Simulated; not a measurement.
# Timings for CFSi2: r²SCAN, MP2 and more

CFSi2 (SMILES F[Si]=C=[Si]) has 4 atoms, and is taken here as neutral and with spin multiplicity 2. A run at the MP2/def2-TZVPP level (146 basis functions) needed 2.3 min, on 1 thread of an AMD EPYC (Zen 3). Every run below took under five minutes.

Neighbour distances: Si–F 1.62 Å, Si–C 1.69 to 1.72 Å. Single points, computed with an electronic-structure code. Settings: unrestricted. Each run used 1 thread of an AMD EPYC (Zen 3).

| Method | Basis | Energy (hartree) | Correlation energy (hartree) | Dipole (D) | Wall time | Notes |
| --- | --- | --- | --- | --- | --- | --- |
| PBE0 | def2-TZVPD (163 functions) | −716.53403 | – | 1.24 | 43 s | also forces |
| MP2 | def2-TZVPP (146 functions) | −715.74346 | −0.58260 | – | 2.3 min | 12 frozen orbitals |
| CCSD(T) | def2-SVP (64 functions) | −715.27986 | −0.50046 | – | 28 s | 12 frozen orbitals |

No ratio to PBE0/def2-TZVPD is drawn for MP2/def2-TZVPP or CCSD(T)/def2-SVP, since the runs differ in settings. A busy host probably lengthened the run of MP2/def2-TZVPP.

Another geometry was used too. Neighbour distances: Si–F 1.65 Å, Si–C 1.76 Å. Single point, run with an electronic-structure code. Settings: def2-SVP (64 functions); unrestricted; no search from other starts. r²SCAN-D4 took 7.8 s on 1 thread of an AMD EPYC (Zen 3). Result: energy −716.42806 hartree.

The MP2/def2-TZVPP run was launched with `dft run input.yaml --threads 1 --pin off --max-ram 2610MiB --events-out events.jsonl --progress --plain --runs-dir runs`.

Times are wall-clock times, each measured once on a host shared with other jobs, which makes it rough. The times of the program are those of a development build of December 2026. Unless noted, its times include a search for a lower state from other starts. Results belong to these settings; their convergence is not shown here.
